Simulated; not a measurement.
# How long does PBE0 take for CHFGeNa?

CHFGeNa has 5 atoms, and is taken here with a charge of +1 and with spin multiplicity 3, which need not be its ground state. A run at the PBE0/def2-TZVPD level (175 basis functions) finished in 23 s, on 1 thread of an Arm Neoverse V1. Every run below took under a minute.

Neighbour distances include: Ge–C 1.85 Å, Na–F 2.22 Å, Na–C 2.64 Å, C–F 1.38 Å. Single point, computed with an electronic-structure code. Settings: def2-TZVPD (175 functions); unrestricted. PBE0 took 23 s on 1 thread of an Arm Neoverse V1. Result: energy −2377.08352 hartree.

Another geometry was used too. Neighbour distances include: Ge–C 1.86 Å, Na–F 1.96 Å, Na–C 2.53 Å, C–F 1.43 Å. Single point, run with an electronic-structure code. Settings: def2-SVP (80 functions); unrestricted; no search from other starts. r²SCAN-D4 took 6.9 s on 1 thread of an Arm Neoverse V1. Result: energy −2377.00068 hartree.

The PBE0/def2-TZVPD run was launched with `dft run input.yaml --threads 1 --pin off --max-ram 2610MiB --events-out events.jsonl --progress --plain --runs-dir runs`.

Each time is the wall time of a single run on a host shared with other jobs, which makes it rough. The program was a development build of December 2026, and later builds may differ in speed. Unless noted, its times include a search for a lower state from other starts. The results hold for the settings shown, and need not be converged.
